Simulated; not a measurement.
# C5H5OPS at 2 levels of theory: results, times and hardware

C5H5OPS (SMILES Oc1cccpc1S) has 13 atoms, and is taken here as neutral and with spin multiplicity 3, which need not be its ground state. A run at the PBE0/def2-SVPD level (214 basis functions) needed 26 s, on 2 threads of an Arm Neoverse V2.

Neighbour distances include: C–S 1.81 Å, C–P 1.73 to 1.75 Å, C–O 1.34 Å, C–C 1.39 to 1.41 Å. Single point, computed with an electronic-structure code. Settings: def2-SVPD (214 functions); unrestricted. PBE0 took 26 s on 2 threads of an Arm Neoverse V2. Result: energy −1007.21402 hartree.

Another geometry was used too. Neighbour distances include: C–S 1.79 Å, C–P 1.73 to 1.75 Å, C–O 1.35 Å, C–C 1.38 to 1.39 Å. Single point, computed with an electronic-structure code. Settings: def2-SVP (145 functions); unrestricted; no search from other starts. r²SCAN-D4 took 8.7 s on 2 threads of an Arm Neoverse V2. Result: energy −1007.56427 hartree.

The PBE0/def2-SVPD run was launched with `dft run input.yaml --threads 2 --pin off --max-ram 5220MiB --events-out events.jsonl --progress --plain --runs-dir runs`.

Times are wall-clock times, each measured once on a host shared with other jobs, which makes it rough. The times of the program are those of a development build of December 2026. Unless noted, its times include a search for a lower state from other starts. The results hold for the settings shown, and need not be converged.
